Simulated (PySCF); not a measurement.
The cost of calculations on C7H11BO2

C7H11BO2 (SMILES C=C(C)C=CC1COBO1) has 21 atoms, and is taken here as neutral and with spin multiplicity 1. An NMR calculation at the B3LYP/pcSseg-1 level (225 basis functions) finished in 39 s in PySCF, on 1 thread of an Arm Neoverse V1. Every run below took under a minute.

Neighbour distances include: C–O 1.42 to 1.43 Å, B–O 1.36 Å, C–C 1.34 to 1.55 Å, C–H 1.09 to 1.10 Å. NMR calculations, run with PySCF 2.14.0 (with in-house routines). Settings: pcSseg-1 (225 functions); density fitting. Hardware for each run: 1 thread of an Arm Neoverse V1.

Method  Mean C shielding (ppm)  Mean H shielding (ppm)  HOMO–LUMO gap (eV)  Wall time  Notes
B3LYP   73.9                    27.35                   5.39                39 s
PBE0    79.8                    27.11                   5.79                41 s       continuum solvent, benzene

No ratio is drawn from the two times, since the runs differ in settings.

Times are wall-clock times, each measured once on a host shared with other jobs, which makes it rough. The results hold for the settings shown, and need not be converged.
